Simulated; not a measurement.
# How long does r²SCAN take for Hf5C3?

The system is a crystal of composition Hf5C3. A run at the r²SCAN level (8 atoms, 8×8×6 k mesh) took 69 s, on 1 thread of an Intel Xeon 6975P-C (Granite Rapids). Every run below took under five minutes.

Cell: 8 atoms, space group C2/m, edges of 5.664, 5.664 and 7.266 Å, angles of 129.3°, 129.3° and 48°, 15.61 Å³ per atom. Single points with forces and stress, computed with an electronic-structure code. Settings: an 8×8×6 k mesh; no spin polarisation. Hardware for each run: 1 thread of an Intel Xeon 6975P-C (Granite Rapids).

| Method | Basis | Gap (eV) | Pressure (GPa) | Largest force (eV/Å) | Wall time | Notes |
| --- | --- | --- | --- | --- | --- | --- |
| PBE | PAW, 420 eV | none | 0.0 | 0.004 | 2.9 min | also bands on a path, DOS, Bader charges, populations and fields on a grid |
| r²SCAN | PAW, 500 eV | none | −1.7 | 0.120 | 69 s |  |

No cost ratio is given, since the runs differ in settings.

The r²SCAN run was launched with `dft run input.yaml --threads 1 --pin off --max-ram 2560MiB --backend cpu --events-out ev --progress --plain --runs-dir out`.

Each time is the wall time of a single run on a shared host, where other jobs can slow it. The program was a development build of December 2026, and later builds may differ in speed. Results belong to these settings; their convergence is not shown here.
